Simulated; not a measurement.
# How long does PBE0 take for C6H6N2O2Si?

C6H6N2O2Si has 17 atoms, and is taken here with a charge of −1 and with spin multiplicity 2. A run at the PBE0-D4/def2-TZVP level (383 basis functions) needed 21 s, on 4 threads of an Intel Xeon 6975P-C (Granite Rapids). Every run below took under a minute.

Neighbour distances include: Si–N 1.72 Å, Si–C 1.86 Å, C–O 1.17 Å, C–N 1.20 Å. Single points, run with an electronic-structure code. Settings: def2-TZVP (383 functions); unrestricted; no search from other starts. Each one ran with 4 threads of an Intel Xeon 6975P-C (Granite Rapids).

| Method | Energy (hartree) | Wall time | Notes |
| --- | --- | --- | --- |
| PBE-D4 | −781.26741 | 6.0 s | started from an earlier run |
| B97M-V | −781.84121 | 20 s | started from an earlier run |
| PBE0-D4 | −781.28728 | 21 s |  |

No ratio to PBE-D4 is drawn for B97M-V or PBE0-D4, because of different settings or a start from an earlier run. The highest filled level lies above zero in at least one run, where the extra charge is then held only by the finite basis.

The PBE0-D4 run was launched with `dft run in.yaml --threads 4 --pin off --events-out ev --progress --plain --max-ram 6963MiB`.

Each time is the wall time of a single run on a host shared with other jobs, which makes it rough. The program was a development build of December 2026, and later builds may differ in speed. Results belong to these settings; their convergence is not shown here.
